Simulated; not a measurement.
# C6H4OTi: results and run times by method

C6H4OTi has 12 atoms, and is taken here with a charge of +1 and with spin multiplicity 2. A run at the r²SCAN0-D4/def2-mTZVP level (183 basis functions) needed 42 s, on 4 threads of an Arm Neoverse V1. Every run below took under five minutes.

Neighbour distances include: Ti–O 1.74 Å, Ti–C 2.02 Å, C–C 1.22 Å, O–H 0.96 Å. Single point, computed with an electronic-structure code. Settings: aug-cc-pVDZ (256 functions); restricted open-shell. BLYP took 2.4 min on 4 threads of an Arm Neoverse V1. Result: energy −1155.26396 hartree.

Another geometry was used too. Neighbour distances include: Ti–O 1.67 Å, Ti–C 1.94 Å, C–C 1.17 Å, O–H 0.92 Å. The geometry need not be a minimum. Single point with forces, computed with an electronic-structure code. Settings: def2-mTZVP (183 functions); unrestricted; scalar-relativistic. r²SCAN0-D4 took 42 s on 4 threads of an Arm Neoverse V1. Result: energy −1158.82914 hartree.

The r²SCAN0-D4/def2-mTZVP run was launched with `dft run in.yaml --threads 4 --pin off --events-out ev --progress --plain --max-ram 11315MiB`.

Times are wall-clock times, each measured once on a shared host, where other jobs can slow it. The times of the program are those of a development build of December 2026. Unless noted, its times include a search for a lower state from other starts. Results belong to these settings; their convergence is not shown here.
